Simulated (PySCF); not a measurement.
# Timings for Si2NH5F4: PBE, CCSD(T) and more

Si2NH5F4 has 12 atoms, and is taken here as neutral and with spin multiplicity 1. A run at the CCSD(T)/def2-SVP level (131 basis functions) took 2.7 min in PySCF, on 2 threads of an Intel Xeon Platinum 8488C (Sapphire Rapids). Every run below took under five minutes.

Neighbour distances: Si–F 1.57 to 2.04 Å, Si–N 1.78 to 1.80 Å, Si–H 1.48 Å, N–H 1.02 Å. No bond of normal length joins Si2NH4F4 and H, which come within 1.14 Å. The geometry comes from a search for a transition state. Single points, run with PySCF 2.14.0. Settings: density fitting. Each one ran with 2 threads of an Intel Xeon Platinum 8488C (Sapphire Rapids).

| Method | Basis | Energy (hartree) | Correlation energy (hartree) | HOMO–LUMO gap (eV) | Dipole (D) | Wall time | Notes |
| --- | --- | --- | --- | --- | --- | --- | --- |
| PBE-D4 | def2-TZVPP (309 functions) | −1035.85239 | – | 6.50 | 4.29 | 49 s |  |
| SVWN5 | def2-TZVPP (309 functions) | −1031.31034 | – | 6.42 | 4.40 | 27 s |  |
| r²SCAN-D4 | def2-TZVPP (309 functions) | −1036.35921 | – | 7.31 | 4.38 | 73 s |  |
| B3LYP-D4 | def2-TZVPP (309 functions) | −1036.65442 | – | 8.40 | 4.49 | 30 s |  |
| PBE0-D4 | def2-TZVPP (309 functions) | −1035.91169 | – | 8.89 | 4.49 | 28 s |  |
| ωB97M-V | def2-TZVPP (309 functions) | −1036.43985 | – | 12.80 | 4.47 | 2.3 min |  |
| B2PLYP | def2-TZVPP (309 functions) | −1036.10789 | – | – | – | 41 s | 15 frozen orbitals |
| MP2 | def2-TZVPP (309 functions) | −1034.93887 | −1.48453 | – | – | 8.4 s | 15 frozen orbitals |
| CCSD(T) | def2-SVP (131 functions) | −1033.83338 | −1.18747 | – | – | 2.7 min | 15 frozen orbitals |

On like hardware and at like settings, ωB97M-V/def2-TZVPP took about 2.8 times as long as PBE-D4/def2-TZVPP, B2PLYP/def2-TZVPP about 0.83 times and MP2/def2-TZVPP about 0.17 times. A ratio under one can come from fewer iterations or a quieter host. No ratio to PBE-D4/def2-TZVPP is drawn for CCSD(T)/def2-SVP, since the runs differ in settings.

The CCSD(T)/def2-SVP run was launched with `python input.py`.

Times are wall-clock times, each measured once on a host shared with other jobs, which makes it rough. Results belong to these settings; their convergence is not shown here.
